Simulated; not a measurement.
# How long does HSE06 take for Ga63HO96?

The system is a supercell of composition Ga63HO96 with a charge of −2 per cell. A run at the HSE06 level (160 atoms, 1×1×1 k mesh) took 34 s, on one NVIDIA H100 GPU and 4 threads of an AMD EPYC 7R13 (Zen 3), building on an earlier run.

Cell: 160 atoms, edges of 12.456, 12.333 and 11.754 Å, angles of 90°, 103.7° and 90°, 10.96 Å³ per atom. Single points with forces, computed with an electronic-structure code. Settings: a 1×1×1 k mesh; no spin polarisation. Each run used one NVIDIA H100 GPU and 4 threads of an AMD EPYC 7R13 (Zen 3).
- PBE (plane waves to 420 eV with PAW (an earlier set); started from an earlier run): 2.4 s; gap 1.54 eV, largest force 0.011 eV/Å
- r²SCAN (plane waves to 500 eV with PAW (an earlier set)): 6.3 s; gap 2.11 eV, largest force 0.417 eV/Å
- HSE06 (plane waves to 420 eV with PAW (an earlier set); started from an earlier run; also populations and analysis of states): 34 s; gap 3.21 eV, largest force 0.546 eV/Å

No ratio to PBE is drawn for r²SCAN or HSE06, since the runs differ in settings. From PBE to HSE06 the gap goes from 1.54 to 3.21 eV.

Each time is the wall time of a single run on a shared host, where other jobs can slow it. Other jobs may have used the GPU too. The program was a development build of December 2026, and later builds may differ in speed. Gaps lie between the cell's highest filled and lowest empty level on the k mesh. The results hold for the settings shown, and need not be converged.
